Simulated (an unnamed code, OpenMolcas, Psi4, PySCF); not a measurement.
Timings for ICl: PBE, CCSD(T) and more

ICl has 2 atoms, and is taken here with a charge of +1 and with spin multiplicity 2. A run at the CCSD(T)/def2-QZVPP level (152 basis functions) finished in 3.1 s in the unnamed code, on one NVIDIA H100 GPU and 2 threads of an AMD EPYC 7R13 (Zen 3). Every run below took under five minutes.

Neighbour distances: I–Cl 2.31 Å. Single points, run with the unnamed code. Settings: unrestricted.

Method    Basis                       Energy (hartree)  Correlation energy (hartree)  Wall time  Hardware                                            Notes
PBE       def2-TZVP (87 functions)    −757.35425        –                             7.8 s      1 thread, Arm Neoverse V2                           core potential
revPBE    def2-TZVP (87 functions)    −757.51316        –                             7.8 s      1 thread, Arm Neoverse V2                           core potential
r²SCAN    def2-TZVP (87 functions)    −757.62839        –                             18 s       1 thread, Arm Neoverse V2                           core potential
HF        def2-TZVP (87 functions)    −755.81267        –                             4.2 s      1 thread, Arm Neoverse V2                           core potential
HSE06     def2-TZVP (87 functions)    −757.39522        –                             10 s       1 thread, Arm Neoverse V2                           core potential
PBE0      def2-TZVP (87 functions)    −757.40404        –                             7.8 s      1 thread, Arm Neoverse V2                           core potential
ωB97M-V   def2-TZVP (87 functions)    −757.49978        –                             55 s       1 thread, Arm Neoverse V2                           core potential
PBE-QIDH  def2-TZVP (87 functions)    −757.15590        –                             9.9 s      1 thread, Arm Neoverse V2                           9 frozen orbitals; core potential
MP2       def2-TZVP (87 functions)    −756.46401        −0.65134                      6.3 s      1 thread, Arm Neoverse V2                           9 frozen orbitals; core potential
RPA@PBE   def2-TZVP (87 functions)    −756.68999        −0.91076                      14 s       1 thread, Arm Neoverse V2                           9 frozen orbitals; core potential
CCSD(T)   def2-TZVP (87 functions)    −756.47947        −0.66680                      23 s       1 thread, Arm Neoverse V2                           9 frozen orbitals; core potential
CCSD(T)   def2-QZVPP (152 functions)  −756.66910        −0.83996                      3.1 s      1 × NVIDIA H100 + 2 threads, AMD EPYC 7R13 (Zen 3)  9 frozen orbitals; core potential
CCSDT     STO-3G (36 functions)       −7304.99998       −0.03464                      0.50 s     1 thread, AMD EPYC 9R45 (Zen 5)                     23 frozen orbitals
CCSDT(Q)  STO-3G (36 functions)       −7304.99998       −0.03464                      0.66 s     1 thread, AMD EPYC 9R45 (Zen 5)                     23 frozen orbitals
CCSDTQ    STO-3G (36 functions)       −7304.99998       −0.03464                      8.1 s      1 thread, AMD EPYC 9R45 (Zen 5)                     23 frozen orbitals
full CI   STO-3G (36 functions)       −7304.99998       –                             0.32 s     1 thread, AMD EPYC 9R45 (Zen 5)                     23 frozen orbitals

No ratio to PBE/def2-TZVP is drawn for the higher levels, because of different hardware or settings or searches for a lower state. MP2/def2-TZVP gives 98 % of the correlation energy of CCSD(T)/def2-TZVP.

The geometry is the same as above. Single points, computed with Psi4 1.11. Settings: def2-TZVP (87 functions); unrestricted; core potential.

Method      Energy (hartree)  Correlation energy (hartree)  Hardware                                             Notes
PBE         −757.35426        –                             1 thread, AMD EPYC 9R45 (Zen 5)                      also forces
r²SCAN      −757.62811        –                             1 thread, AMD EPYC 9R45 (Zen 5)                      also forces
HF          −755.81267        –                             1 thread, Intel Xeon Platinum 8259CL (Cascade Lake)
M06-2X      −757.44609        –                             1 thread, AMD EPYC 9R45 (Zen 5)                      also forces
DSD-PBEP86  −756.91274        –                             1 thread, AMD EPYC 9R45 (Zen 5)                      9 frozen orbitals; density fitting for correlation
MP2         −756.46401        −0.65134                      1 thread, Intel Xeon Platinum 8259CL (Cascade Lake)  9 frozen orbitals
MP3         −756.45034        −0.63767                      1 thread, AMD EPYC 9R45 (Zen 5)                      9 frozen orbitals
CCSD(T)     −756.47947        −0.66680                      1 thread, AMD EPYC 7R43 (Zen 3)                      9 frozen orbitals

MP2 gives 98 % of the correlation energy of CCSD(T).

The geometry is the same as above. Single points, run with PySCF 2.14.0. Settings: def2-TZVP (87 functions); unrestricted; core potential. Each one ran with 1 thread of an Arm Neoverse V2.

Method   Energy (hartree)  Correlation energy (hartree)  Notes
PBE      −757.35425        –
r²SCAN   −757.62839        –
B3LYP    −757.65398        –
B2PLYP   −757.24485        –                             9 frozen orbitals
CCSD(T)  −756.47947        −0.66680                      9 frozen orbitals

The geometry is the same as above. Single points, run with OpenMolcas 26.06. Settings: def2-TZVP (87 functions); unrestricted; core potential. Each one ran with 1 thread of an Intel Xeon Platinum 8375C (Ice Lake).

Method  Energy (hartree)
PBE     −757.35426
r²SCAN  −757.62840
HF      −755.81267
PBE0    −757.40404

The CCSD(T)/def2-QZVPP run was launched with:
    dft run in.yaml --threads 2 --pin off --events-out ev --progress --plain --max-ram 20480MiB --backend cuda --devices 0, --max-vram 18GiB

Times are wall-clock times, each measured once on a host shared with other jobs, which makes it rough. Other jobs may have used the GPU too. The times of the unnamed code are those of a development build of December 2026. Unless noted, its times include a search for a lower state from other starts. Results belong to these settings; their convergence is not shown here.
